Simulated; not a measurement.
# How long does r²SCAN take for Li3Al?

The system is a crystal of composition Li3Al. A relaxation of cell and atoms at the r²SCAN level (4 atoms, 12×12×12 k mesh) needed 17 s, on 1 thread of a virtual AMD Turin (Zen 5). Every run below took under a minute.

Starting cell: 4 atoms, space group Pm-3m, edges of 4.038 Å, angles of 90°, 16.46 Å³ per atom. Relaxations of cell and atoms, run with an electronic-structure code. Settings: a 12×12×12 k mesh; no spin polarisation.

| Method | Basis | Relaxed volume (Å³/atom) | Gap (eV) | Wall time | Hardware |
| --- | --- | --- | --- | --- | --- |
| PBE | PAW, 420 eV | 17.14 | none | 15 s | 1 thread, Arm Neoverse V1 |
| r²SCAN | PAW, 500 eV | 17.36 | none | 17 s | 1 thread, virtual AMD Turin (Zen 5) |

No cost ratio is given, since the runs differ in hardware and settings.

The r²SCAN run was launched with `dft run input.yaml --threads 1 --pin off --max-ram 3072MiB --backend cpu --events-out ev --progress --plain --runs-dir out`.

Each time is the wall time of a single run on a host shared with other jobs, which makes it rough. The program was a development build of December 2026, and later builds may differ in speed. The results hold for the settings shown, and need not be converged.
